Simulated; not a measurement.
# Timings for CH4InSi: HF and r²SCAN

CH4InSi (SMILES C=[Si][InH2]) has 7 atoms, and is taken here as neutral and with spin multiplicity 2. A run at the r²SCAN-D4/def2-SVP level (78 basis functions) finished in 5.1 s, on 1 thread of an Intel Xeon Platinum 8259CL (Cascade Lake).

Neighbour distances: In–Si 2.76 Å, Si–C 1.78 Å, In–H 1.96 to 1.97 Å, C–H 1.08 Å. Single points, computed with an electronic-structure code. Settings: unrestricted. Hardware for each run: 1 thread of an Intel Xeon Platinum 8259CL (Cascade Lake).

| Method | Basis | Energy (hartree) | Wall time | Notes |
| --- | --- | --- | --- | --- |
| r²SCAN-D4 | def2-SVP (78 functions) | −519.88317 | 5.1 s | no search from other starts; core potential |
| HF | STO-3G (45 functions) | −6008.01621 | 3.6 s |  |

No cost ratio is given, since the runs differ in settings. ⟨S²⟩ of the unrestricted determinant reaches 1.07, against 0.75 for a pure spin state.

The r²SCAN-D4/def2-SVP run was launched with `dft run input.yaml --threads 1 --pin off --max-ram 2610MiB --events-out events.jsonl --progress --plain --runs-dir runs`.

Each time is the wall time of a single run on a host shared with other jobs, which makes it rough. The program was a development build of December 2026, and later builds may differ in speed. Unless noted, its times include a search for a lower state from other starts. Results belong to these settings; their convergence is not shown here.
